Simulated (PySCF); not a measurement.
# C3H13GeNSi at 2 levels of theory: results, times and hardware

C3H13GeNSi (SMILES CN(C)[SiH2][CH2][GeH3]) has 19 atoms, and is taken here as neutral and with spin multiplicity 1. A TDDFT calculation at the PBE0/def2-SVPD level (246 basis functions) finished in 37 s in PySCF, on 1 thread of an AMD EPYC 7B13 (Zen 3). Every run below took under a minute.

Neighbour distances include: Ge–C 1.95 Å, Si–N 1.72 Å, Si–C 1.89 Å, C–N 1.44 Å. TDDFT calculations with polarisability, computed with PySCF 2.14.0 (with in-house routines). Settings: density fitting. Each one ran with 1 thread of an AMD EPYC 7B13 (Zen 3).
- BHandHLYP (cc-pVDZ, 166 functions; 3 singlets and 5 triplets; Tamm–Dancoff; continuum solvent, benzene): 21 s; lowest singlet excitation 6.66 eV, HOMO–LUMO gap 9.39 eV
- PBE0 (def2-SVPD, 246 functions; 6 singlets and 2 triplets): 37 s; lowest singlet excitation 5.57 eV, HOMO–LUMO gap 6.68 eV

No ratio is drawn from the two times, since the runs differ in settings.

Times are wall-clock times, each measured once on a shared host, where other jobs can slow it. Results belong to these settings; their convergence is not shown here.
